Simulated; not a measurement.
How long does CCSD(T) take for C6H10F?

C6H10F (SMILES C[C+]1CCCC1F) has 17 atoms, and is taken here with a charge of +1 and with spin multiplicity 1. A run at the CCSD(T)/def2-SVP level (148 basis functions) finished in 55 s, on 2 threads of an Intel Xeon at 2.7 GHz. Every run below took under a minute.

Neighbour distances: C–F 1.35 Å, C–C 1.45 to 1.54 Å, C–H 1.10 to 1.13 Å. Single points, run with an electronic-structure code. Each one ran with 2 threads of an Intel Xeon at 2.7 GHz.

Method   Basis                       Energy (hartree)  Correlation energy (hartree)  Wall time  Notes
MP2      def2-TZVPP (357 functions)  −333.54069        −1.22230                      19 s       7 frozen orbitals
CCSD(T)  def2-SVP (148 functions)    −333.02827        −1.09090                      55 s       7 frozen orbitals

No ratio is drawn from the two times, since the runs differ in settings.

Another geometry was used too. Neighbour distances: C–F 1.36 Å, C–C 1.43 to 1.54 Å, C–H 1.09 to 1.11 Å. Single point, run with an electronic-structure code. Settings: def2-SVP (148 functions); no search from other starts. r²SCAN-D4 took 4.2 s on 2 threads of an Intel Xeon at 2.7 GHz. Result: energy −333.76006 hartree, HOMO–LUMO gap 3.56 eV.

The CCSD(T)/def2-SVP run was launched with:
    dft run input.yaml --threads 2 --pin off --max-ram 5220MiB --events-out events.jsonl --progress --plain --runs-dir runs

Times are wall-clock times, each measured once on a host shared with other jobs, which makes it rough. The program was a development build of December 2026, and later builds may differ in speed. Unless noted, its times include a search for a lower state from other starts. Results belong to these settings; their convergence is not shown here.
